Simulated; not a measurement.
# CuSi3HF: results and run times by method

CuSi3HF (SMILES F[Si]1=[Si][Si+]1[CuH-]) has 6 atoms, and is taken here as neutral and with spin multiplicity 2. A run at the r²SCAN-D4/def2-SVP level (104 basis functions) needed 5.1 s, on 2 threads of an Intel Xeon Platinum 8375C (Ice Lake). Every run below took under a minute.

Neighbour distances: Cu–Si 2.28 Å, Si–Si 2.25 to 2.37 Å, Si–F 1.66 Å, Cu–H 1.57 Å. Single points, run with an electronic-structure code. Settings: unrestricted. Each run used 2 threads of an Intel Xeon Platinum 8375C (Ice Lake).
- r²SCAN-D4 (def2-SVP, 104 functions; no search from other starts): 5.1 s; energy −2608.66987 hartree
- HF (STO-3G, 51 functions): 31 s; energy −2575.78658 hartree

No cost ratio is given, since the runs differ in settings. ⟨S²⟩ of the unrestricted determinant reaches 2.84, against 0.75 for a pure spin state.

The r²SCAN-D4/def2-SVP run was launched with `dft run input.yaml --threads 2 --pin off --max-ram 4350MiB --events-out events.jsonl --progress --plain --runs-dir runs`.

Times are wall-clock times, each measured once on a host shared with other jobs, which makes it rough. The program was a development build of December 2026, and later builds may differ in speed. Unless noted, its times include a search for a lower state from other starts. The results hold for the settings shown, and need not be converged.
